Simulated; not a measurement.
# Timings for Pt6Si5: PBE and r²SCAN

The system is a periodic cell of composition Pt6Si5. A relaxation of cell and atoms at the r²SCAN level (22 atoms, 6×10×2 k mesh) took 6.4 min, on 8 threads of an Arm Neoverse V1. Every run below took under ten minutes.

Starting cell: 22 atoms, space group P2_1/m, edges of 6.225, 3.545 and 15.597 Å, angles of 90°, 93.4° and 90°, 15.62 Å³ per atom. Relaxations of cell and atoms, run with an electronic-structure code. Settings: a 6×10×2 k mesh; no spin polarisation.

| Method | Basis | Relaxed volume (Å³/atom) | Gap (eV) | Wall time | Hardware |
| --- | --- | --- | --- | --- | --- |
| PBE | PAW, 420 eV | 15.61 | none | 5.8 min | 4 threads, Intel Xeon at 2.5 GHz (Skylake/Cascade Lake) |
| r²SCAN | PAW, 500 eV | 15.29 | none | 6.4 min | 8 threads, Arm Neoverse V1 |

No ratio is drawn from the two times, since the runs differ in hardware and settings.

The r²SCAN run was launched with `dft run input.yaml --threads 8 --pin off --max-ram 20480MiB --backend cpu --events-out ev --progress --plain --runs-dir out`.

Each time is the wall time of a single run on a shared host, where other jobs can slow it. The times of the program are those of a development build of December 2026. The results hold for the settings shown, and need not be converged.
